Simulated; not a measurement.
# Timings for Si3H4: PBE, CCSD(T) and more

Si3H4 has 7 atoms, and is taken here with a charge of +1 and with spin multiplicity 2. A run at the CCSD(T)/def2-TZVPP level (182 basis functions) finished in 4.0 min, on 4 threads of an Arm Neoverse V1, building on an earlier run.

Neighbour distances: Si–Si 2.10 to 2.29 Å, Si–H 1.49 Å. Single points, computed with an electronic-structure code. Settings: unrestricted; no search from other starts; started from an earlier run. Each run used 4 threads of an Arm Neoverse V1.

| Method | Basis | Energy (hartree) | Correlation energy (hartree) | Wall time | Notes |
| --- | --- | --- | --- | --- | --- |
| PBE-D4 | def2-TZVP (135 functions) | −870.08434 | – | 1.6 s |  |
| r²SCAN-D4 | def2-TZVP (135 functions) | −870.44650 | – | 3.9 s |  |
| PBE0-D4 | def2-TZVP (135 functions) | −870.16494 | – | 2.0 s |  |
| CCSD(T) | def2-TZVPP (182 functions) | −869.17106 | −0.37557 | 4.0 min | 15 frozen orbitals |

No ratio to PBE-D4/def2-TZVP is drawn for r²SCAN-D4/def2-TZVP, PBE0-D4/def2-TZVP or CCSD(T)/def2-TZVPP, because of different settings or a start from an earlier run.

The CCSD(T)/def2-TZVPP run was launched with `dft run in.yaml --threads 4 --pin off --events-out ev --progress --plain --max-ram 3916MiB`.

Times are wall-clock times, each measured once on a host shared with other jobs, which makes it rough. The times of the program are those of a development build of December 2026. The results hold for the settings shown, and need not be converged.
